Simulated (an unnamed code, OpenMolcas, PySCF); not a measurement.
Timings for Si4: PBE, CCSD(T) and more

Si4 has 4 atoms, and is taken here as neutral and with spin multiplicity 1. A run at the CCSD(T)/def2-TZVPP level (168 basis functions) finished in 15 s in the unnamed code, on 2 threads of an Arm Neoverse V1, building on an earlier run.

Neighbour distances: Si–Si 2.31 to 2.39 Å. Single points, run with the unnamed code. Settings: no search from other starts; started from an earlier run. Each one ran with 2 threads of an Arm Neoverse V1.

Method     Basis                       Energy (hartree)  Correlation energy (hartree)  HOMO–LUMO gap (eV)  Wall time  Notes
LDA        def2-TZVP (148 functions)   −1153.33935       –                             1.04                0.95 s
revPBE-D4  def2-TZVP (148 functions)   −1157.71925       –                             1.11                1.8 s
B97M-V     def2-TZVP (148 functions)   −1157.63730       –                             1.50                7.0 s
r²SCAN-D4  def2-TZVP (148 functions)   −1157.81626       –                             1.26                3.8 s
HF         6-31G (52 functions)        −1155.43833       –                             6.98                0.35 s
BHLYP-D4   def2-TZVP (148 functions)   −1157.91626       –                             4.34                2.6 s
HSE06-D4   def2-TZVP (148 functions)   −1157.42324       –                             1.93                2.6 s
ωB97M-V    def2-TZVP (148 functions)   −1157.84695       –                             6.29                9.0 s
B2PLYP     def2-TZVP (148 functions)   −1157.44155       –                             –                   4.7 s      20 frozen orbitals
MP2        def2-TZVP (148 functions)   −1156.06954       −0.42628                      –                   2.0 s      20 frozen orbitals
RPA@PBE    def2-TZVP (148 functions)   −1156.31918       −0.72237                      –                   3.8 s      20 frozen orbitals
CCSD(T)    def2-TZVPP (168 functions)  −1156.13253       −0.48910                      –                   15 s       20 frozen orbitals

No ratio to LDA/def2-TZVP is drawn for the higher levels, because of different settings or a start from an earlier run.

Another geometry was used too. Neighbour distances: Si–Si 2.29 to 2.55 Å. Single points, computed with PySCF 2.14.0. Settings: aug-cc-pVDZ (108 functions). Each run used 1 thread of an Arm Neoverse V2.

Method   Energy (hartree)  Correlation energy (hartree)  HOMO–LUMO gap (eV)  Dipole (D)  Notes
PBE      −1157.32243       –                             0.82                0.06
r²SCAN   −1157.78733       –                             0.98                0.06
PBE0     −1157.41600       –                             2.40                0.05
B2PLYP   −1157.40162       –                             –                   –           20 frozen orbitals
CCSD(T)  −1156.04647       −0.42112                      –                   –           20 frozen orbitals

The geometry is the same as just above. Single points, run with OpenMolcas 26.06. Each one ran with 1 thread of an Arm Neoverse V2.

Method   Basis                        Energy (hartree)  Correlation energy (hartree)  HOMO–LUMO gap (eV)  Dipole (D)  Notes
B98      aug-pcseg-2 (200 functions)  −1157.80564       –                             2.28                0.05        RICD fitting
B2PLYP   def2-SVP (72 functions)      −1157.01746       –                             –                   –           20 frozen orbitals
CCSD(T)  6-311+G** (120 functions)    −1156.02069       −0.40228                      –                   –           20 frozen orbitals; Cholesky decomposition

No ratio to B98/aug-pcseg-2 is drawn for B2PLYP/def2-SVP or CCSD(T)/6-311+G**, since the runs differ in settings.

The CCSD(T)/def2-TZVPP run was launched with:
    dft run in.yaml --threads 2 --pin off --events-out ev --progress --plain --max-ram 4352MiB

Times are wall-clock times, each measured once on a shared host, where other jobs can slow it. The times of the unnamed code are those of a development build of December 2026. Results belong to these settings; their convergence is not shown here.
